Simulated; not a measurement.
# What PBE and CCSD(T) cost for Si2H3F

Si2H3F has 6 atoms, and is taken here as neutral and with spin multiplicity 1. A run at the CCSD(T)/def2-TZVPP level (157 basis functions) took 17 s, on 2 threads of an Arm Neoverse V1.

Neighbour distances: Si–Si 2.18 Å, Si–F 1.60 Å, Si–H 1.49 Å. The geometry need not be a minimum. Single points, run with an electronic-structure code. Each one ran with 2 threads of an Arm Neoverse V1.

| Method | Basis | Energy (hartree) | Correlation energy (hartree) | HOMO–LUMO gap (eV) | Wall time | Notes |
| --- | --- | --- | --- | --- | --- | --- |
| BLYP-D4 | def2-TZVPP (157 functions) | −680.68513 | – | – | 1.4 s |  |
| PBE-D4 | def2-TZVPP (157 functions) | −680.29384 | – | – | 1.4 s |  |
| B97M-V | def2-TZVPP (157 functions) | −680.50233 | – | – | 6.0 s |  |
| r²SCAN-D4 | def2-TZVPP (157 functions) | −680.58894 | – | – | 3.0 s |  |
| HF | STO-3G (26 functions) | −670.88913 | – | – | 0.10 s |  |
| B3LYP-D4 | def2-TZVPP (157 functions) | −680.73599 | – | – | 2.0 s |  |
| PBE0-D4 | def2-TZVPP (157 functions) | −680.34379 | – | 3.96 | 2.0 s |  |
| ωB97M-V | def2-TZVPP (157 functions) | −680.60653 | – | – | 6.5 s |  |
| B2PLYP | def2-TZVPP (157 functions) | −680.38696 | – | – | 3.1 s | 11 frozen orbitals |
| MP2 | def2-QZVPP (287 functions) | −679.64763 | −0.53000 | – | 9.0 s | 11 frozen orbitals |
| RPA@PBE | def2-TZVPP (157 functions) | −679.88434 | −0.83661 | – | 2.8 s | 11 frozen orbitals |
| CCSD(T) | def2-TZVPP (157 functions) | −679.63797 | −0.54297 | – | 17 s | 11 frozen orbitals |

With matching settings and hardware, B2PLYP/def2-TZVPP took about 2.3 times as long as PBE-D4/def2-TZVPP, RPA@PBE/def2-TZVPP about 2.1 times and CCSD(T)/def2-TZVPP about 13 times. No ratio to PBE-D4/def2-TZVPP is drawn for MP2/def2-QZVPP, since the runs differ in settings.

The CCSD(T)/def2-TZVPP run was launched with `dft run in.yaml --threads 2 --pin off --events-out ev --progress --plain --max-ram 4352MiB`.

Times are wall-clock times, each measured once on a host shared with other jobs, which makes it rough. The times of the program are those of a development build of December 2026. Unless noted, its times include a search for a lower state from other starts. The results hold for the settings shown, and need not be converged.
